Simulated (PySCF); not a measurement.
# How long does PBE0 take for C6H10F2?

C6H10F2 (SMILES C=CCC(F)C(C)F) has 18 atoms, and is taken here as neutral and with spin multiplicity 1. An NMR calculation at the PBE0/pcSseg-1 level (186 basis functions) finished in 28 s in PySCF, on 1 thread of an Arm Neoverse V2. Every run below took under a minute.

Neighbour distances: C–F 1.38 Å, C–C 1.32 to 1.54 Å, C–H 1.08 to 1.10 Å. NMR calculations with field gradients, run with PySCF 2.14.0 (with in-house routines). Settings: pcSseg-1 (186 functions); density fitting. Each one ran with 1 thread of an Arm Neoverse V2.
- HCTH407: 32 s; mean C shielding 97.4 ppm, mean H shielding 28.06 ppm, HOMO–LUMO gap 5.74 eV
- PBE0 (also fields on a grid): 28 s; mean C shielding 99.4 ppm, mean H shielding 28.10 ppm, HOMO–LUMO gap 7.92 eV

No cost ratio is given, since the runs differ in settings.

Each time is the wall time of a single run on a shared host, where other jobs can slow it. The results hold for the settings shown, and need not be converged.
